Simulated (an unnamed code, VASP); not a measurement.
KAuF2: results and run times by method

The system is a crystal of composition KAuF2. A relaxation of cell and atoms at the r²SCAN+rVV10 level (8 atoms, 6×6×6 k mesh) needed 41 s in the unnamed code, on 4 threads of an AMD EPYC 7R13 (Zen 3).

Starting cell: 8 atoms, space group I4_1/amd, edges of 6.163 Å, angles of 122.6°, 122.6° and 85.6°, 19.83 Å³ per atom. Relaxation of cell and atoms, run with the unnamed code. Settings: plane waves to 500 eV with PAW; a 6×6×6 k mesh; no spin polarisation. r²SCAN+rVV10 took 41 s on 4 threads of an AMD EPYC 7R13 (Zen 3). Result: relaxed volume 18.83 Å³/atom, gap 2.57 eV.

Starting cell: 8 atoms, space group I4_1/amd, edges of 6.944 Å, angles of 135.2°, 135.2° and 65.3°, 20.50 Å³ per atom. Relaxation of cell and atoms, run with VASP 6.6.1. Settings: plane waves to 600 eV with PAW (Au, F, K_sv); a 6×6×6 k mesh; no spin polarisation; PBEsol. Result: relaxed volume 19.52 Å³/atom, gap 2.31 eV.

The r²SCAN+rVV10 run was launched with:
    dft run input.yaml --threads 4 --pin off --max-ram 4608MiB --backend cpu --events-out ev --progress --plain --runs-dir out

Each time is the wall time of a single run on a shared host, where other jobs can slow it. The times of the unnamed code are those of a development build of December 2026. Gaps are read on the k mesh, which can miss the band edges. Results belong to these settings; their convergence is not shown here.
